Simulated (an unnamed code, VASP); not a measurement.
# The cost of calculations on KSrBr3

The system is a crystal of composition KSrBr3. A run at the HSE06 level (5 atoms, 4×4×4 k mesh) finished in 87 s in the unnamed code, on 2 threads of an Intel Xeon 6975P-C (Granite Rapids).

Cell: 5 atoms, space group Pm-3m, edges of 5.938 Å, angles of 90°, 41.88 Å³ per atom. Single points with forces, stress and bands on a path, run with the unnamed code. Settings: a 4×4×4 k mesh; no spin polarisation.
- PBE (plane waves to 420 eV with PAW): 1.9 s on 2 threads of an Arm Neoverse V2; gap 3.75 eV, pressure 0.4 GPa
- r²SCAN (plane waves to 500 eV with PAW): 3.5 s on 2 threads of an Intel Xeon 6975P-C (Granite Rapids); gap 4.44 eV, pressure 0.0 GPa
- HSE06 (plane waves to 420 eV with PAW): 87 s on 2 threads of an Intel Xeon 6975P-C (Granite Rapids); gap 4.86 eV, pressure 0.2 GPa

No ratio to PBE is drawn for r²SCAN or HSE06, since the runs differ in hardware or settings. The gap is 1.11 eV wider with HSE06 than with PBE.

Starting cell: 5 atoms, space group Pm-3m, edges of 5.875 Å, angles of 90°, 40.55 Å³ per atom. Relaxation of cell and atoms, run with VASP 6.6.1. Settings: plane waves to 550 eV with PAW (Br, K_sv, Sr_sv); a 4×4×4 k mesh; no spin polarisation; r²SCAN+rVV10 with 1 MPI rank on an Intel Xeon. Result: relaxed volume 41.14 Å³/atom, gap 4.34 eV.

r²SCAN+rVV10 includes a first relaxation with PBE.

The HSE06 run was launched with `dft run input.yaml --threads 2 --pin off --max-ram 2211MiB --backend cpu --events-out ev --progress --plain --runs-dir out`.

Times are wall-clock times, each measured once on a shared host, where other jobs can slow it. The unnamed code was a development build of December 2026, and later builds may differ in speed. Gaps are read on the k mesh, which can miss the band edges. The results hold for the settings shown, and need not be converged.
